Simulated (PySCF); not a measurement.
# How long does PBE0 take for C4H7FS?

C4H7FS (SMILES CC1CSC1F) has 13 atoms, and is taken here as neutral and with spin multiplicity 1. An NMR calculation at the PBE0/pcSseg-1 level (144 basis functions) took 20 s in PySCF, on 1 thread of an Intel Xeon at 2.5 GHz. Every run below took under a minute.

Neighbour distances: C–S 1.83 Å, C–F 1.36 Å, C–C 1.51 to 1.54 Å, C–H 1.10 Å. NMR calculations, run with PySCF 2.14.0 (with in-house routines). Settings: pcSseg-1 (144 functions); density fitting. Each one ran with 1 thread of an Intel Xeon at 2.5 GHz.
- PBE0 (continuum solvent, acetonitrile): 20 s; mean C shielding 134.8 ppm, mean H shielding 28.64 ppm, HOMO–LUMO gap 7.03 eV
- WP04 (continuum solvent, chloroform; also field gradients): 35 s; mean C shielding 119.9 ppm, mean H shielding 29.03 ppm, HOMO–LUMO gap 6.00 eV

No ratio is drawn from the two times, since the runs differ in settings.

Times are wall-clock times, each measured once on a shared host, where other jobs can slow it. Results belong to these settings; their convergence is not shown here.
